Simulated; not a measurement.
# Timings for C3H4N: PBE, CCSD(T) and more

C3H4N has 8 atoms, and is taken here with a charge of +1 and with spin multiplicity 1. A run at the CCSD(T)/def2-TZVPP level (180 basis functions) took 47 s, on 2 threads of an Arm Neoverse V2. Every run below took under a minute.

Neighbour distances: C–N 1.25 to 1.46 Å, C–C 1.32 Å, N–H 1.03 Å, C–H 1.09 to 1.10 Å. Single points, run with an electronic-structure code. Settings: def2-TZVPP (180 functions). Hardware for each run: 2 threads of an Arm Neoverse V2.

| Method | Energy (hartree) | Correlation energy (hartree) | HOMO–LUMO gap (eV) | Wall time | Notes |
| --- | --- | --- | --- | --- | --- |
| PBE-D4 | −170.82354 | – | – | 2.5 s |  |
| r²SCAN-D4 | −170.93132 | – | – | 3.8 s |  |
| B3LYP-D4 | −171.04965 | – | – | 2.6 s |  |
| PBE0-D4 | −170.82737 | – | 3.47 | 2.7 s |  |
| ωB97M-V | −170.96841 | – | – | 7.0 s |  |
| CCSD(T) | −170.67697 | −0.69490 | – | 47 s | 4 frozen orbitals |

On like hardware and at like settings, r²SCAN-D4 took about 1.5 times as long as PBE-D4, ωB97M-V about 2.8 times and CCSD(T) about 19 times.

The CCSD(T) run was launched with `dft run in.yaml --threads 2 --pin off --events-out ev --progress --plain --max-ram 4352MiB`.

Times are wall-clock times, each measured once on a shared host, where other jobs can slow it. The program was a development build of December 2026, and later builds may differ in speed. Unless noted, its times include a search for a lower state from other starts. The results hold for the settings shown, and need not be converged.
